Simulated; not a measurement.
# AlSe3: results and run times by method

AlSe3 has 4 atoms, and is taken here with a charge of −1 and with spin multiplicity 1. A run at the PBE0-D4/def2-TZVPD level (214 basis functions) needed 7.0 s, on 2 threads of an AMD EPYC 7R13 (Zen 3). Every run below took under ten seconds.

Neighbour distances: Se–Se 2.41 Å, Al–Se 2.20 to 2.38 Å. Single points, run with an electronic-structure code. Settings: def2-TZVPD (214 functions); no search from other starts. Each run used 2 threads of an AMD EPYC 7R13 (Zen 3).
- PBE-D4 (started from an earlier run): 3.3 s; energy −7446.12126 hartree, HOMO–LUMO gap 2.06 eV
- r²SCAN-D4 (started from an earlier run): 8.5 s; energy −7447.27095 hartree, HOMO–LUMO gap 2.42 eV
- PBE0-D4: 7.0 s; energy −7446.36933 hartree, HOMO–LUMO gap 3.86 eV

No ratio to PBE-D4 is drawn for r²SCAN-D4 or PBE0-D4, because of different settings or a start from an earlier run.

The PBE0-D4 run was launched with `dft run in.yaml --threads 2 --pin off --events-out ev --progress --plain --max-ram 31744MiB --backend cpu`.

Times are wall-clock times, each measured once on a shared host, where other jobs can slow it. The program was a development build of December 2026, and later builds may differ in speed. Results belong to these settings; their convergence is not shown here.
